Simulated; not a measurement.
# WSCl2F2: results and run times by method

WSCl2F2 has 6 atoms, and is taken here with a charge of +1 and with spin multiplicity 2. A run at the PBE0/def2-SVPD level (162 basis functions) needed 21 s, on 2 threads of an Intel Xeon Platinum 8488C (Sapphire Rapids). Every run below took under five minutes.

Neighbour distances: W–Cl 2.28 Å, W–S 2.09 Å, W–F 1.86 Å. Single point, computed with an electronic-structure code. Settings: def2-SVPD (162 functions); unrestricted; core potential. PBE0 took 21 s on 2 threads of an Intel Xeon Platinum 8488C (Sapphire Rapids). Result: energy −1584.01552 hartree.

Another geometry was used too. Neighbour distances: W–Cl 2.27 Å, W–S 2.09 Å, W–F 1.86 Å. Single point, run with an electronic-structure code. Settings: ANO-RCC-VTZP (266 functions); restricted open-shell. B3LYP5 took 2.3 min on 4 threads of an Arm Neoverse V2. Result: energy −17667.65690 hartree.

The PBE0/def2-SVPD run was launched with `dft run input.yaml --threads 2 --pin off --max-ram 5220MiB --events-out events.jsonl --progress --plain --runs-dir runs`.

Each time is the wall time of a single run on a shared host, where other jobs can slow it. The times of the program are those of a development build of December 2026. Unless noted, its times include a search for a lower state from other starts. Results belong to these settings; their convergence is not shown here.
